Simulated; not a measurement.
# What r²SCAN and CCSD(T) cost for C5H6O2S

C5H6O2S (SMILES O=C(O)C1CC=CS1) has 14 atoms, and is taken here as neutral and with spin multiplicity 1. A run at the CCSD(T)/def2-SVP level (146 basis functions) finished in 31 s, on 4 threads of an Arm Neoverse V2. Every run below took under a minute.

Neighbour distances include: C–S 1.76 to 1.86 Å, C–O 1.21 to 1.35 Å, C–C 1.34 to 1.54 Å, O–H 0.97 Å. Single points, run with an electronic-structure code. Each one ran with 4 threads of an Arm Neoverse V2.

| Method | Basis | Energy (hartree) | Correlation energy (hartree) | HOMO–LUMO gap (eV) | Dipole (D) | Wall time | Notes |
| --- | --- | --- | --- | --- | --- | --- | --- |
| PBE0 | def2-SVPD (221 functions) | −741.90861 | – | 5.38 | 1.01 | 6.0 s | also forces |
| MP2 | def2-TZVPP (343 functions) | −741.67517 | −1.44113 | – | – | 9.9 s | 12 frozen orbitals |
| CCSD(T) | def2-SVP (146 functions) | −740.95047 | −1.25277 | – | – | 31 s | 12 frozen orbitals |

No ratio to PBE0/def2-SVPD is drawn for MP2/def2-TZVPP or CCSD(T)/def2-SVP, since the runs differ in settings.

Another geometry was used too. Neighbour distances include: C–S 1.75 to 1.85 Å, C–O 1.20 to 1.34 Å, C–C 1.32 to 1.53 Å, O–H 0.97 Å. Single point, run with an electronic-structure code. Settings: def2-SVP (146 functions); no search from other starts. r²SCAN-D4 took 1.8 s on 4 threads of an Arm Neoverse V2. Result: energy −742.18948 hartree.

The CCSD(T)/def2-SVP run was launched with `dft run input.yaml --threads 4 --pin off --max-ram 7830MiB --events-out events.jsonl --progress --plain --runs-dir runs`.

Each time is the wall time of a single run on a shared host, where other jobs can slow it. The times of the program are those of a development build of December 2026. Unless noted, its times include a search for a lower state from other starts. The results hold for the settings shown, and need not be converged.
